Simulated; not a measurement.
# The cost of calculations on Mg2Hf30O64

The system is a supercell of composition Mg2Hf30O64. A run at the HSE06 level (96 atoms, 1×1×1 shifted k mesh) finished in 53 s, on one NVIDIA GB200 GPU and 8 threads of an Arm Neoverse V2. Every run below took under a minute.

Cell: 96 atoms, edges of 10.192, 10.353 and 10.541 Å, angles of 90°, 99.6° and 90°, 11.42 Å³ per atom. Single point with forces, populations and analysis of states, run with an electronic-structure code. Settings: plane waves to 420 eV with PAW; a 1×1×1 shifted k mesh; no spin polarisation; symmetry off. HSE06 took 53 s on one NVIDIA GB200 GPU and 8 threads of an Arm Neoverse V2. Result: gap 0.51 eV, largest force 0.272 eV/Å.

At one k point in this cell, the results of HSE06 may be off.

Another structure of this composition: 96 atoms, edges of 10.457, 10.035 and 10.083 Å, angles of 90°, 11.02 Å³ per atom. Single point with forces, populations and analysis of states, run with an electronic-structure code. Settings: plane waves to 500 eV with PAW; a 1×1×1 shifted k mesh; no spin polarisation; symmetry off. r²SCAN took 5.4 s on one NVIDIA GB200 GPU and 8 threads of an Arm Neoverse V2. Result: gap 0.02 eV, largest force 0.127 eV/Å.

The HSE06 run was launched with `dft run in.yaml --threads 8 --pin off --max-ram 118750MiB --runs-dir r --events-out ev --progress --plain --backend cuda --devices 0, --max-vram 170GiB`.

Each time is the wall time of a single run on a shared host, where other jobs can slow it. Other jobs may have used the GPU too. The program was a development build of December 2026, and later builds may differ in speed. Gaps lie between the cell's highest filled and lowest empty level on the k mesh. Results belong to these settings; their convergence is not shown here.
